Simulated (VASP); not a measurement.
# Mo (Im-3m) in VASP: a series of runs, part 2 of 2

VASP 6.6.1. The steps go on from the part before.

**3. Relaxation of cell and atoms, r2SCAN+rVV10, target pressure 45 GPa, at which the enthalpy is minimised**

This run uses another cell than the first one, of 13.78 Å³/atom, 0.884 times its volume.

INCAR reads:

```
SYSTEM = Mo
ALGO = Normal
BPARAM = 11.95
CPARAM = 0.0093
EDIFF = 1E-7
EDIFFG = -0.002
ENCUT = 520
IBRION = 2
ISIF = 3
ISMEAR = 0
IVDW_NL = 2
LASPH = .True.
LCHARG = .False.
LMIXTAU = .True.
LREAL = .False.
LUSE_VDW = .True.
LWAVE = .False.
METAGGA = R2SCAN
NELM = 100
NSW = 80
PREC = Accurate
PSTRESS = 450.0
SIGMA = 0.1
```

KPOINTS reads:

```
k-points
0
Gamma
  18 18 18
  0 0 0
```

POSCAR reads:

```
Mo                                      
1.0
   -1.5102668721      1.5102668721      1.5102668721
    1.5102668721     -1.5102668721      1.5102668721
    1.5102668721      1.5102668721     -1.5102668721
  Mo            
     1
Direct
     0.0000000000000000    0.0000000000000000    0.0000000000000000
```

Potentials or basis: VASP PAW PBE potentials, release 64 (Mo_sv).

Run with:

```
> cat potpaw_PBE.64/Mo_sv/POTCAR > POTCAR
> mpirun -np 1 vasp_std > vasp.out
```

Run time: 4.8 min. Hardware: 1 thread of AMD EPYC 7R13 (Zen 3), shared host; peak memory 0.17 GiB.

Results (log left out):

- Free energy: -25.6242 eV
- Energy change on relaxing (the enthalpy is what falls): -0.3 meV/atom
- Ionic steps: 3
- Pressure after relaxing: 45.0 GPa
- Band gap on the k mesh: none (metal or under the smearing width)

The path:
```tsv
step	energy change (eV)	largest force (eV/Å)	pressure (GPa)	volume (Å³)
1	0.0000	0.0000	45.04	13.78
2	-0.0020	0.0000	44.81	13.79
3	-0.0003	0.0000	45.01	13.78
```

Final structure:
```cif
data_structure
_symmetry_space_group_name_H-M 'P 1'
_symmetry_Int_Tables_number 1
_cell_length_a 2.6159
_cell_length_b 2.6159
_cell_length_c 2.6159
_cell_angle_alpha 109.471
_cell_angle_beta 109.471
_cell_angle_gamma 109.471
_cell_volume 13.78
loop_
_atom_site_label
_atom_site_type_symbol
_atom_site_fract_x
_atom_site_fract_y
_atom_site_fract_z
_atom_site_occupancy
Mo1 Mo 0.00000 0.00000 0.00000 1
```

Levels at points of the mesh, in eV from the Fermi level:
```
           k point  band 4  band 5  band 6  band 7  band 8  band 9  band 10  band 11
(0.00, 0.00, 0.00)  -35.42   -8.07   -1.74   -1.74   -1.74    2.08     2.08    15.58
(0.50, 0.00, 0.00)  -35.45   -6.49   -4.31    2.16    2.16    2.97     5.87    12.67
(0.50, 0.50, 0.50)  -36.91   -6.82   -6.82    4.89    4.89    4.89    10.55    10.55
```

Caveat: the cell is relaxed towards a set pressure, so the enthalpy falls and the energy may rise; the PAW data sets were made with another functional, which shifts forces and pressure a little; pairwise dispersion overbinds metals, which lowers pressure and volume.

**4. Vibrations by finite differences, r2SCAN+rVV10**

This run uses another cell than the first one, of 13.78 Å³/atom, 0.884 times its volume.

INCAR reads:

```
SYSTEM = Mo
PREC = Accurate
ENCUT = 520
EDIFF = 1E-8
ISMEAR = 0
SIGMA = 0.1
LREAL = .False.
LASPH = .True.
NELM = 100
ALGO = Normal
ISIF = 3
LWAVE = .False.
LCHARG = .False.
METAGGA = R2SCAN
LMIXTAU = .True.
LUSE_VDW = .True.
IVDW_NL = 2
BPARAM = 11.95
CPARAM = 0.0093
IBRION = 6
NFREE = 2
POTIM = 0.015
NSW = 1
```

KPOINTS reads:

```
Automatic mesh
0
Gamma
  18 18 18
  0 0 0
```

POSCAR reads:

```
Mo                                      
1.0
   -1.5103020517      1.5103020517      1.5103020517
    1.5103020517     -1.5103020517      1.5103020517
    1.5103020517      1.5103020517     -1.5103020517
  Mo            
     1
Direct
     0.0000000000000000    0.0000000000000000    0.0000000000000000
```

Potentials or basis: VASP PAW PBE potentials, release 64 (Mo_sv).

Run with:

```
> cat potpaw_PBE.64/Mo_sv/POTCAR > POTCAR
> mpirun -np 1 vasp_std > vasp.out
```

OUTCAR:

```text
SYSTEM = Mo
   PREC = Accurate
   ENCUT = 520
   EDIFF = 1E-8
   ISMEAR = 0
   LREAL = .False.
   LASPH = .True.
   NELM = 100
   ISIF = 3
   METAGGA = R2SCAN
   IVDW_NL = 2
   BPARAM = 11.95
   IBRION = 6
   NFREE = 2
   POTIM = 0.015
   NSW = 1

 ion  position               nearest neighbor table
   1  0.000  0.000  0.000-

  LATTYP: Found a body centered cubic cell.
 ALAT       =     3.0206041034

  Lattice vectors:

 A1 = (  -1.5103020517,   1.5103020517,   1.5103020517)
 A2 = (   1.5103020517,  -1.5103020517,   1.5103020517)
 A3 = (   1.5103020517,   1.5103020517,  -1.5103020517)

[... 746 lines left out ...]
  x    -0.00000     0.00000    -0.00000    -0.00000     0.00000     0.00000
  y     0.00000    -0.00000     0.00000     0.00000     0.00000     0.00000
  z    -0.00000     0.00000     0.00000    -0.00000     0.00000     0.00000

 INTERNAL STRAIN TENSORS FROM DISPLACED ATOMS
 ============================================

 INTERNAL STRAIN TENSOR FOR ION    1 for displacements in x,y,z  (eV/Angst):
          X           Y           Z          XY          YZ          ZX
  --------------------------------------------------------------------------------
  x     0.00000     0.00000     0.00000     0.00000     0.00000     0.00000
  y     0.00000     0.00000     0.00000     0.00000     0.00000     0.00000
  z     0.00000     0.00000     0.00000     0.00000     0.00000     0.00000

 Eigenvectors and eigenvalues of the dynamical matrix
 ----------------------------------------------------

   1 f  =    0.000000 THz     0.000000 2PiTHz    0.000000 cm-1     0.000000 meV
             X         Y         Z           dx          dy          dz
      0.000000  0.000000  0.000000     0.990992   -0.133918    0.000000

   2 f  =    0.000000 THz     0.000000 2PiTHz    0.000000 cm-1     0.000000 meV
             X         Y         Z           dx          dy          dz
      0.000000  0.000000  0.000000     0.000000    0.000000    1.000000

   3 f  =    0.000000 THz     0.000000 2PiTHz    0.000000 cm-1     0.000000 meV
             X         Y         Z           dx          dy          dz
      0.000000  0.000000  0.000000    -0.133918   -0.990992    0.000000

--------------------------------------------------------------------------------------------------------

 ELASTIC MODULI CONTR FROM IONIC RELAXATION (kBar)
 Direction    XX          YY          ZZ          XY          YZ          ZX
 --------------------------------------------------------------------------------
 XX           0.0000      0.0000      0.0000      0.0000      0.0000      0.0000
 YY           0.0000      0.0000      0.0000      0.0000      0.0000      0.0000
 ZZ           0.0000      0.0000      0.0000      0.0000      0.0000      0.0000
 XY           0.0000      0.0000      0.0000      0.0000      0.0000      0.0000
 YZ           0.0000      0.0000      0.0000      0.0000      0.0000      0.0000
 ZX           0.0000      0.0000      0.0000      0.0000      0.0000      0.0000
 --------------------------------------------------------------------------------

 TOTAL ELASTIC MODULI (kBar)
 Direction    XX          YY          ZZ          XY          YZ          ZX
 --------------------------------------------------------------------------------
 XX        7350.9161   2482.5450   2482.5450      0.0000      0.0000      0.0000
 YY        2482.5450   7350.9161   2482.5450      0.0000      0.0000     -0.0000
 ZZ        2482.5450   2482.5450   7350.9161     -0.0000      0.0000     -0.0000
 XY           0.0000      0.0000     -0.0000   1841.4195      0.0000      0.0000
 YZ           0.0000      0.0000      0.0000      0.0000   1841.4195      0.0000
 ZX           0.0000     -0.0000     -0.0000      0.0000      0.0000   1841.4195
 --------------------------------------------------------------------------------
```

stdout:

```text
POSCAR found type information on POSCAR Mo
 POSCAR found :  1 types and       1 ions
 scaLAPACK will be used
 -----------------------------------------------------------------------------
|                                                                             |
|                                                                             |
[... 127 lines left out ...]
Total rVV10 correction in eV:      0.2056142    14.0030736
Total rVV10 correction in eV:      0.2056012    14.0030736
Total rVV10 correction in eV:      0.2056034    14.0030736
Total rVV10 correction in eV:      0.2056046    14.0030736
Total rVV10 correction in eV:      0.2056041    14.0030736
Total rVV10 correction in eV:      0.2056041    14.0030736
Total rVV10 correction in eV:      0.2056042    14.0030736
Total rVV10 correction in eV:      0.2056042    14.003073
```

Wall time 1.8 h (1 thread of AMD EPYC 7R13 (Zen 3), shared host); peak memory 0.51 GiB.

Results:

* Elastic constants C11, C12, C44: 780, 293, 184 GPa
* Voigt bulk modulus: 456 GPa

Elastic tensor in Voigt notation (GPa, in the Cartesian axes of the cell as first typed):
```
780 293 293   0   0   0
293 780 293   0   0   0
293 293 780   0   0   0
  0   0   0 184   0   0
  0   0   0   0 184   0
  0   0   0   0   0 184
```

Clamped-ion elastic tensor (GPa):
```
780 293 293   0   0   0
293 780 293   0   0   0
293 293 780   0   0   0
  0   0   0 184   0   0
  0   0   0   0 184   0
  0   0   0   0   0 184
```

Pressure term: the cell is under a pressure of 45.0 GPa, the mean of the first three numbers on OUTCAR's first "in kB" line. By convention, VASP's IBRION = 6 tables give the curvature of the energy in logarithmic strain, while the moduli and stability follow from the slopes of stress against strain. In a stressed cell the two differ by the pressure in the nine constants of the upper-left block (C11, C12, …, C33). So 45.0 GPa was added to those nine, and the others, such as C44, are unchanged. That makes C11 780 GPa in place of 735, and the Voigt bulk modulus 456 GPa in place of 411. The table in the OUTCAR excerpt is as VASP printed it.

Caveat: the pressure on the cell as given is tens of GPa; elastic constants of metals need much finer meshes, so these are rough; the PAW data sets were made with another functional, which shifts forces and pressure a little; pairwise dispersion overbinds metals, which lowers pressure and volume.
